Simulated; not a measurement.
# ZrPd2In at 2 levels of theory: results, times and hardware

The system is a crystal of composition ZrPd2In. A relaxation of cell and atoms at the r²SCAN level (4 atoms, 12×12×12 k mesh) needed 96 s, on 1 thread of an Arm Neoverse V1. Every run below took under five minutes.

Starting cell: 4 atoms, space group Fm-3m, edges of 4.657 Å, angles of 60°, 17.85 Å³ per atom. Relaxations of cell and atoms, run with an electronic-structure code. Settings: a 12×12×12 k mesh; no spin polarisation. Hardware for each run: 1 thread of an Arm Neoverse V1.

| Method | Basis | Relaxed volume (Å³/atom) | Gap (eV) | Wall time |
| --- | --- | --- | --- | --- |
| PBE | PAW, 420 eV | 18.20 | none | 63 s |
| r²SCAN | PAW, 500 eV | 17.81 | none | 96 s |

No cost ratio is given, since the runs differ in settings.

The r²SCAN run was launched with `dft run input.yaml --threads 1 --pin off --max-ram 2560MiB --backend cpu --events-out ev --progress --plain --runs-dir out`.

Times are wall-clock times, each measured once on a shared host, where other jobs can slow it. The times of the program are those of a development build of December 2026. Results belong to these settings; their convergence is not shown here.
